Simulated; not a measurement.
# What HF and r²SCAN cost for CH4CaSn

CH4CaSn has 7 atoms, and is taken here as neutral and with spin multiplicity 1. A run at the r²SCAN-D4/def2-SVP level (84 basis functions) needed 3.0 s, on 1 thread of an Arm Neoverse V1. Every run below took under ten seconds.

Neighbour distances: Ca–Sn 2.94 Å, Sn–C 2.29 Å, Ca–C 2.32 Å, C–H 1.09 Å. No bond of normal length joins CH2CaSn, H and H, which come within 2.25 Å. Single points, run with an electronic-structure code. Each run used 1 thread of an Arm Neoverse V1.

| Method | Basis | Energy (hartree) | Wall time | Notes |
| --- | --- | --- | --- | --- |
| r²SCAN-D4 | def2-SVP (84 functions) | −932.21411 | 3.0 s | no search from other starts; core potential |
| HF | STO-3G (49 functions) | −6672.74211 | 0.80 s |  |

No cost ratio is given, since the runs differ in settings.

The r²SCAN-D4/def2-SVP run was launched with `dft run input.yaml --threads 1 --pin off --max-ram 2610MiB --events-out events.jsonl --progress --plain --runs-dir runs`.

Each time is the wall time of a single run on a shared host, where other jobs can slow it. The program was a development build of December 2026, and later builds may differ in speed. Unless noted, its times include a search for a lower state from other starts. Results belong to these settings; their convergence is not shown here.
